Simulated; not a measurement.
# Timings for C2H3BrCuF: r²SCAN, CCSD(T) and more

C2H3BrCuF (SMILES C[C+](Br)[Cu-][F]) has 8 atoms, and is taken here as neutral and with spin multiplicity 1. A run at the CCSD(T)/def2-SVP level (120 basis functions) took 46 s, on 2 threads of an Arm Neoverse V1. Every run below took under a minute.

Neighbour distances include: C–Br 1.86 Å, Cu–F 1.75 Å, Cu–C 1.81 Å, C–C 1.47 Å. Single points, computed with an electronic-structure code. Each run used 2 threads of an Arm Neoverse V1.

| Method | Basis | Energy (hartree) | Correlation energy (hartree) | HOMO–LUMO gap (eV) | Dipole (D) | Wall time | Notes |
| --- | --- | --- | --- | --- | --- | --- | --- |
| PBE0 | def2-TZVPD (246 functions) | −4391.85553 | – | 3.61 | 6.85 | 16 s | also forces |
| MP2 | def2-TZVPP (247 functions) | −4390.04643 | −1.77258 | – | – | 16 s | 17 frozen orbitals |
| CCSD(T) | def2-SVP (120 functions) | −4388.63914 | −1.13412 | – | – | 46 s | 17 frozen orbitals |

No ratio to PBE0/def2-TZVPD is drawn for MP2/def2-TZVPP or CCSD(T)/def2-SVP, since the runs differ in settings.

Another geometry was used too. Neighbour distances include: C–Br 1.90 Å, Cu–F 1.67 Å, Cu–C 1.85 Å, C–C 1.48 Å. Single point, computed with an electronic-structure code. Settings: def2-SVP (120 functions); no search from other starts. r²SCAN-D4 took 4.2 s on 2 threads of an Arm Neoverse V1. Result: energy −4391.71807 hartree.

The CCSD(T)/def2-SVP run was launched with `dft run input.yaml --threads 2 --pin off --max-ram 4350MiB --events-out events.jsonl --progress --plain --runs-dir runs`.

Each time is the wall time of a single run on a host shared with other jobs, which makes it rough. The times of the program are those of a development build of December 2026. Unless noted, its times include a search for a lower state from other starts. The results hold for the settings shown, and need not be converged.
